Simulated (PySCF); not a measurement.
# Timings for C5H7F3P: BP86 and PBE0

C5H7F3P (SMILES FC(F)(F)C1=C[PH2+]CC1) has 16 atoms, and is taken here with a charge of +1 and with spin multiplicity 1. A TDDFT calculation at the PBE0/def2-SVPD level (249 basis functions) finished in 51 s in PySCF, on 1 thread of an Arm Neoverse V2.

Neighbour distances include: C–P 1.78 to 1.82 Å, C–F 1.33 Å, C–C 1.34 to 1.55 Å, P–H 1.38 Å. TDDFT calculations with polarisability, computed with PySCF 2.14.0 (with in-house routines). Settings: density fitting. Hardware for each run: 1 thread of an Arm Neoverse V2.

| Method | Basis | Lowest singlet excitation (eV) | HOMO–LUMO gap (eV) | Wall time | Notes |
| --- | --- | --- | --- | --- | --- |
| BP86 | ANO-RCC-VDZP (165 functions) | 6.11 | 5.07 | 25 s | 1 singlet; continuum solvent, cyclohexane |
| PBE0 | def2-SVPD (249 functions) | 6.63 | 7.24 | 51 s | 6 singlets and 2 triplets |

No ratio is drawn from the two times, since the runs differ in settings.

Each time is the wall time of a single run on a host shared with other jobs, which makes it rough. Results belong to these settings; their convergence is not shown here.
